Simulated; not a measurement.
Cu4Ga at 3 levels of theory: results, times and hardware

Cu4Ga has 5 atoms, and is taken here with a charge of −1 and with spin multiplicity 1. A run at the PBE0-D4/def2-TZVPD level (246 basis functions) finished in 6.5 s, on 4 threads of an Intel Xeon 6975P-C (Granite Rapids). Every run below took under ten seconds.

Neighbour distances: Cu–Ga 2.48 to 2.58 Å, Cu–Cu 2.41 to 2.42 Å. Single points, computed with an electronic-structure code. Settings: def2-TZVPD (246 functions); no search from other starts. Each run used 4 threads of an Intel Xeon 6975P-C (Granite Rapids).

Method     Energy (hartree)  HOMO–LUMO gap (eV)  Wall time  Notes
PBE-D4     −8485.91084       0.98                3.0 s      started from an earlier run
r²SCAN-D4  −8487.07986       1.22                6.0 s      started from an earlier run
PBE0-D4    −8485.88924       2.08                6.5 s

No ratio to PBE-D4 is drawn for r²SCAN-D4 or PBE0-D4, because of different settings or a start from an earlier run. The highest filled level lies above zero in at least one run, where the extra charge is then held only by the finite basis.

The PBE0-D4 run was launched with:
    dft run in.yaml --threads 4 --pin off --events-out ev --progress --plain --max-ram 4787MiB

Times are wall-clock times, each measured once on a host shared with other jobs, which makes it rough. The program was a development build of December 2026, and later builds may differ in speed. Results belong to these settings; their convergence is not shown here.
